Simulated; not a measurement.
# What PBE and HSE06 cost for ReGa

The system is a crystal of composition ReGa. A run at the HSE06+SOC level (2 atoms, 6×6×4 k mesh) finished in 18 min, on 2 threads of an Intel Xeon Platinum 8175M (Skylake).

Cell: 2 atoms, space group P-6m2, edges of 2.892, 2.892 and 4.127 Å, angles of 90°, 90° and 120°, 14.94 Å³ per atom. Single points with forces and stress, run with an electronic-structure code.

| Method | Basis | k mesh | Gap (eV) | Pressure (GPa) | Wall time | Hardware | Notes |
| --- | --- | --- | --- | --- | --- | --- | --- |
| LDA | all-electron LAPW | 11×11×7 | none | −12.7 | 32 s | 1 thread, Intel Xeon at 2.7 GHz | no spin polarisation |
| PBE | all-electron LAPW | 11×11×7 | none | −0.6 | 31 s | 1 thread, Intel Xeon at 2.7 GHz | no spin polarisation |
| r²SCAN+rVV10 | PAW, 500 eV | 11×11×7 | none | −8.0 | 6.2 s | 2 threads, AMD EPYC 7R43 (Zen 3) | no spin polarisation; also fields on a grid |
| HSE06+SOC | fully relativistic PAW, 420 eV | 6×6×4 | none | −7.0 | 18 min | 2 threads, Intel Xeon Platinum 8175M (Skylake) | noncollinear spin; also bands on a path |

No ratio to PBE is drawn for r²SCAN+rVV10 or HSE06+SOC, since the runs differ in hardware and settings.

The HSE06+SOC run was launched with `dft run input.yaml --threads 2 --pin off --max-ram 5632MiB --backend cpu --events-out ev --progress --plain --runs-dir out`.

Times are wall-clock times, each measured once on a shared host, where other jobs can slow it. The times of the program are those of a development build of December 2026. With spin, its times can include a search for a lower state. Results belong to these settings; their convergence is not shown here.
